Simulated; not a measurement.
# How long does HSE06 take for Si48Sb?

The system is a slab of composition Si48Sb. A run at the HSE06 level (49 atoms, 2×2×1 k mesh) finished in 65 s, on one NVIDIA GB200 GPU and 8 threads of an Arm Neoverse V2.

Cell: 49 atoms, edges of 7.683, 7.683 and 28.940 Å, angles of 90°. Single points with forces, populations and analysis of states, run with an electronic-structure code. Settings: a 2×2×1 k mesh; spin-polarised. Each one ran with one NVIDIA GB200 GPU and 8 threads of an Arm Neoverse V2.
- r²SCAN (plane waves to 500 eV with PAW): 7.1 s; gap 0.41 eV, largest force 0.226 eV/Å, net moment 1.00 μB
- HSE06 (plane waves to 420 eV with PAW): 65 s; gap 0.75 eV, largest force 0.196 eV/Å, net moment 1.00 μB

No cost ratio is given, since the runs differ in settings.

The HSE06 run was launched with `dft run in.yaml --threads 8 --pin off --max-ram 118750MiB --runs-dir r --events-out ev --progress --plain --backend cuda --devices 0, --max-vram 170GiB`.

Times are wall-clock times, each measured once on a host shared with other jobs, which makes it rough. Other jobs may have used the GPU too. The times of the program are those of a development build of December 2026. With spin, its times can include a search for a lower state. Gaps lie between the cell's highest filled and lowest empty level on the k mesh. The results hold for the settings shown, and need not be converged.
